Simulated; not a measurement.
# C5H10O: results and run times by method

C5H10O (SMILES CC(C)CC=O) has 16 atoms, and is taken here as neutral and with spin multiplicity 1. A run at the CCSD(T)/def2-SVP level (134 basis functions) took 54 s, on 2 threads of an Intel Xeon at 2.5 GHz (Skylake/Cascade Lake). Every run below took under a minute.

Neighbour distances at the start: C–O 1.21 Å, C–C 1.51 to 1.54 Å, C–H 1.11 to 1.14 Å. Geometry optimisations, run with an electronic-structure code.
- PBE-D4 (def2-SVP, 134 functions): 18 s on 4 threads of an Intel Xeon Platinum 8488C (Sapphire Rapids); energy −271.22538 hartree, dipole 2.65 D
- HF (6-31G*, 110 functions): 19 s on 4 threads of an Intel Xeon Platinum 8488C (Sapphire Rapids); energy −270.02004 hartree, dipole 3.15 D
- PBE0-D4 (def2-TZVP, 246 functions): 58 s on 4 threads of an Intel Xeon Platinum 8375C (Ice Lake); energy −271.55740 hartree, dipole 2.99 D

No ratio to PBE-D4/def2-SVP is drawn for PBE0-D4/def2-TZVP, since the runs differ in hardware and settings.

Another geometry was used too. Neighbour distances: C–O 1.22 Å, C–C 1.51 to 1.53 Å, C–H 1.11 to 1.14 Å. Single points, run with an electronic-structure code. Each one ran with 2 threads of an Intel Xeon at 2.5 GHz (Skylake/Cascade Lake).
- MP2 (def2-TZVPP, 326 functions; 6 frozen orbitals): 29 s; energy −271.21418 hartree, correlation energy −1.09274 hartree
- CCSD(T) (def2-SVP, 134 functions; 6 frozen orbitals): 54 s; energy −270.80604 hartree, correlation energy −0.98691 hartree

No ratio is drawn from the two times, since the runs differ in settings.

The CCSD(T)/def2-SVP run was launched with `dft run input.yaml --threads 2 --pin off --max-ram 5220MiB --events-out events.jsonl --progress --plain --runs-dir runs`.

Times are wall-clock times, each measured once on a shared host, where other jobs can slow it. The program was a development build of December 2026, and later builds may differ in speed. Unless noted, its times include a search for a lower state from other starts. Results belong to these settings; their convergence is not shown here.
